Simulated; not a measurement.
# Timings for GaGeH4F: HF and r²SCAN

GaGeH4F has 7 atoms, and is taken here as neutral and with spin multiplicity 1. A run at the r²SCAN-D4/def2-SVP level (98 basis functions) took 1.5 s, on 2 threads of an Arm Neoverse V2. Every run below took under ten seconds.

Neighbour distances include: Ga–Ge 2.80 Å, Ge–F 2.15 Å, Ga–F 1.90 Å, Ge–H 1.61 Å. Single points, run with an electronic-structure code. Each one ran with 2 threads of an Arm Neoverse V2.
- r²SCAN-D4 (def2-SVP, 98 functions; no search from other starts): 1.5 s; energy −4103.46022 hartree
- HF (STO-3G, 45 functions): 0.20 s; energy −4052.93503 hartree

No cost ratio is given, since the runs differ in settings.

The r²SCAN-D4/def2-SVP run was launched with `dft run input.yaml --threads 2 --pin off --max-ram 4350MiB --events-out events.jsonl --progress --plain --runs-dir runs`.

Each time is the wall time of a single run on a host shared with other jobs, which makes it rough. The program was a development build of December 2026, and later builds may differ in speed. Unless noted, its times include a search for a lower state from other starts. The results hold for the settings shown, and need not be converged.
